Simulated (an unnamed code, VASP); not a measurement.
# LiH: results and run times by method

The system is a crystal of composition LiH. A run at the r²SCAN level (8 atoms, 12×12×4 k mesh) finished in 6.9 s in the unnamed code, on 2 threads of an Arm Neoverse V1.

Cell: 8 atoms, space group P6_3mc, edges of 3.059, 3.059 and 9.712 Å, angles of 90°, 90° and 120°, 9.84 Å³ per atom. Single points with forces, stress and bands on a path, run with the unnamed code. Settings: a 12×12×4 k mesh; no spin polarisation. Each run used 2 threads of an Arm Neoverse V1.
- PBE (plane waves to 420 eV with PAW): 3.8 s; gap 4.22 eV, pressure −0.1 GPa
- r²SCAN (plane waves to 500 eV with PAW): 6.9 s; gap 4.75 eV, pressure 0.0 GPa

No cost ratio is given, since the runs differ in settings.

Starting cell: 8 atoms, space group P6_3mc, edges of 3.040, 3.040 and 9.599 Å, angles of 90°, 90° and 120°, 9.61 Å³ per atom. Relaxation of cell and atoms, computed with VASP 6.6.1. Settings: plane waves to 600 eV with PAW (H, Li_sv); a 12×12×4 k mesh; no spin polarisation; r²SCAN+rVV10 with 1 MPI rank on a virtual AMD Turin. Result: relaxed volume 9.71 Å³/atom, gap 4.78 eV.

The r²SCAN run was launched with `dft run input.yaml --threads 2 --pin off --max-ram 3686MiB --backend cpu --events-out ev --progress --plain --runs-dir out`.

Each time is the wall time of a single run on a host shared with other jobs, which makes it rough. The unnamed code was a development build of December 2026, and later builds may differ in speed. Gaps are read on the k mesh, which can miss the band edges. Results belong to these settings; their convergence is not shown here.
